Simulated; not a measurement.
# BSiH2 at 13 levels of theory: results, times and hardware

BSiH2 has 4 atoms, and is taken here with a charge of +1 and with spin multiplicity 3, which need not be its ground state. A run at the CCSD(T)/def2-QZVPP level (187 basis functions) needed 16 s, on 4 threads of an Arm Neoverse V2. Every run below took under a minute.

Neighbour distances: B–Si 1.87 Å, Si–H 1.49 Å. Single points, run with an electronic-structure code.

| Method | Basis | Energy (hartree) | Correlation energy (hartree) | Wall time | Hardware | Notes |
| --- | --- | --- | --- | --- | --- | --- |
| PBE | cc-pVDZ (42 functions) | −314.84969 | – | 0.67 s | 1 thread, AMD EPYC 7R13 (Zen 3) | unrestricted |
| r²SCAN | cc-pVDZ (42 functions) | −315.00413 | – | 1.4 s | 1 thread, AMD EPYC 7R13 (Zen 3) | unrestricted |
| HF | cc-pVDZ (42 functions) | −314.35183 | – | 0.46 s | 1 thread, AMD EPYC 7R13 (Zen 3) | unrestricted |
| B3LYP | cc-pVDZ (42 functions) | −315.06904 | – | 0.85 s | 1 thread, AMD EPYC 7R13 (Zen 3) | unrestricted |
| PBE0 | cc-pVDZ (42 functions) | −314.88600 | – | 0.79 s | 1 thread, AMD EPYC 7R13 (Zen 3) | unrestricted |
| ωB97M-V | cc-pVDZ (42 functions) | −315.00287 | – | 3.1 s | 1 thread, AMD EPYC 7R13 (Zen 3) | unrestricted |
| B2PLYP | cc-pVDZ (42 functions) | −314.88765 | – | 1.0 s | 1 thread, AMD EPYC 7R13 (Zen 3) | 6 frozen orbitals; unrestricted |
| RPA@PBE | cc-pVDZ (42 functions) | −314.59628 | −0.26568 | 0.70 s | 1 thread, AMD EPYC 7R13 (Zen 3) | 6 frozen orbitals; unrestricted |
| SC-NEVPT2(4,4) | 6-31G (26 functions) | −314.35486 | – | 0.57 s | 1 thread, Intel Xeon Platinum 8488C (Sapphire Rapids) | frozen core; restricted open-shell; also forces |
| CCSD(T) | cc-pVDZ (42 functions) | −314.49806 | −0.14623 | 1.4 s | 1 thread, AMD EPYC 7R13 (Zen 3) | 6 frozen orbitals; unrestricted |
| CCSD(T) | def2-QZVPP (187 functions) | −314.55822 | −0.18096 | 16 s | 4 threads, Arm Neoverse V2 | 6 frozen orbitals; unrestricted |
| CCSDT(Q) | cc-pVDZ (42 functions) | −314.49962 | −0.14778 | 8.5 s | 1 thread, AMD EPYC 7R13 (Zen 3) | 6 frozen orbitals; unrestricted |
| CCSDTQ | cc-pVDZ (42 functions) | −314.49965 | −0.14782 | 38 s | 1 × NVIDIA H100 + 2 threads, AMD EPYC 7R13 (Zen 3) | 6 frozen orbitals; unrestricted |
| full CI | 6-31G (26 functions) | −314.38245 | – | 49 s | 1 thread, Intel Xeon Platinum 8488C (Sapphire Rapids) | 6 frozen orbitals; restricted open-shell |

No ratio to PBE/cc-pVDZ is drawn for the higher levels, because of different hardware or settings or searches for a lower state. CCSDTQ/cc-pVDZ lies 1.59 millihartree below CCSD(T)/cc-pVDZ.

Another geometry was used too. Neighbour distances: B–Si 1.95 Å, Si–H 1.50 Å. Single points, computed with an electronic-structure code. Each run used one NVIDIA H100 GPU and 2 threads of an AMD EPYC 7R13 (Zen 3).

| Method | Basis | Energy (hartree) | Wall time | Notes |
| --- | --- | --- | --- | --- |
| PBE | cc-pVTZ (92 functions) | −314.85297 | 5.5 s | unrestricted |
| full CI | 6-31G (26 functions) | −314.37049 | 16 s | 6 frozen orbitals; restricted open-shell |

No cost ratio is given, since the runs differ in settings.

The CCSD(T)/def2-QZVPP run was launched with `dft run in.yaml --threads 4 --pin off --events-out ev --progress --plain --max-ram 9574MiB`.

Each time is the wall time of a single run on a shared host, where other jobs can slow it. Other jobs may have used the GPU too. The times of the program are those of a development build of December 2026. Unless noted, its times include a search for a lower state from other starts. The results hold for the settings shown, and need not be converged.
